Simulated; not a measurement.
SnGeH2F2: results and run times by method

SnGeH2F2 has 6 atoms, and is taken here as neutral and with spin multiplicity 1. A run at the r²SCAN-D4/def2-SVP level (96 basis functions) finished in 1.3 s, on 1 thread of an AMD EPYC 9R45 (Zen 5). Every run below took under ten seconds.

Neighbour distances: Sn–F 2.10 Å, Ge–F 1.86 Å. No bond of normal length joins GeF, SnF, H and H, which come within 1.94 Å. Single points, computed with an electronic-structure code. Each run used 1 thread of an AMD EPYC 9R45 (Zen 5).

Method     Basis                    Energy (hartree)  HOMO–LUMO gap (eV)  Wall time  Notes
r²SCAN-D4  def2-SVP (96 functions)  −2491.76150       2.43                1.3 s      no search from other starts; core potential
HF         STO-3G (57 functions)    −8212.03986       –                   0.62 s

No ratio is drawn from the two times, since the runs differ in settings.

The r²SCAN-D4/def2-SVP run was launched with:
    dft run input.yaml --threads 1 --pin off --max-ram 2610MiB --events-out events.jsonl --progress --plain --runs-dir runs

Times are wall-clock times, each measured once on a shared host, where other jobs can slow it. The times of the program are those of a development build of December 2026. Unless noted, its times include a search for a lower state from other starts. The results hold for the settings shown, and need not be converged.
